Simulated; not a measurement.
# What PBEsol and r²SCAN cost for BePd5

The system is a crystal of composition BePd5. A relaxation of cell and atoms at the r²SCAN level (6 atoms, 12×12×8 k mesh) needed 4.5 min, on 1 thread of an Arm Neoverse V1. Every run below took under five minutes.

Starting cell: 6 atoms, space group P6/mmm, edges of 5.005, 5.005 and 4.556 Å, angles of 90°, 90° and 120°, 16.47 Å³ per atom. Relaxation of cell and atoms, run with an electronic-structure code. Settings: plane waves to 500 eV with PAW; a 12×12×8 k mesh; no spin polarisation. r²SCAN took 4.5 min on 1 thread of an Arm Neoverse V1. Result: relaxed volume 16.50 Å³/atom, no gap.

Starting cell: 6 atoms, space group P6/mmm, edges of 4.980, 4.980 and 4.507 Å, angles of 90°, 90° and 120°, 16.13 Å³ per atom. Relaxation of cell and atoms, computed with an electronic-structure code. Settings: plane waves to 420 eV with PAW; a 12×12×8 k mesh; no spin polarisation. PBEsol took 1.9 min on 1 thread of an Arm Neoverse V1. Result: relaxed volume 16.15 Å³/atom, no gap.

The r²SCAN run was launched with `dft run input.yaml --threads 1 --pin off --max-ram 2560MiB --backend cpu --events-out ev --progress --plain --runs-dir out`.

Times are wall-clock times, each measured once on a shared host, where other jobs can slow it. The times of the program are those of a development build of December 2026. Results belong to these settings; their convergence is not shown here.
